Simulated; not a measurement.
# Rb2NaMnO4 at 2 levels of theory: results, times and hardware

The system is a crystal of composition Rb2NaMnO4. A run at the r²SCAN+U level (16 atoms, 4×4×3 k mesh) needed 3.1 min, on 6 threads of an Intel Xeon Platinum 8259CL (Cascade Lake).

Cell: 16 atoms, space group P2_1/m, edges of 5.908, 5.982 and 7.950 Å, angles of 90°, 92.2° and 90°, 17.55 Å³ per atom. Single points with forces and stress, computed with an electronic-structure code.

| Method | Basis | k mesh | Gap (eV) | Pressure (GPa) | Largest force (eV/Å) | Net moment (μB) | Wall time | Hardware | Notes |
| --- | --- | --- | --- | --- | --- | --- | --- | --- | --- |
| PBE-D3(BJ)+U | PAW, 420 eV | 4×4×2 | 1.95 | 0.4 | 0.424 | 4.00 | 11 s | 4 threads, AMD EPYC 9R45 (Zen 5) | U = 3.9 eV on Mn; spin-polarised; also populations |
| r²SCAN+U | PAW (an earlier set), 500 eV | 4×4×3 | 0.01 | −1.5 | 0.648 | – | 3.1 min | 6 threads, Intel Xeon Platinum 8259CL (Cascade Lake) | U = 2.7 eV on Mn; no spin polarisation; also fields on a grid |

No cost ratio is given, since the runs differ in hardware and settings.

The r²SCAN+U run was launched with `dft run input.yaml --threads 6 --pin off --max-ram 14336MiB --backend cpu --events-out ev --progress --plain --runs-dir out`.

Each time is the wall time of a single run on a shared host, where other jobs can slow it. The times of the program are those of a development build of December 2026. Gaps are read on the k mesh, which can miss the band edges. Some runs may not have reached the lowest state. The results hold for the settings shown, and need not be converged.
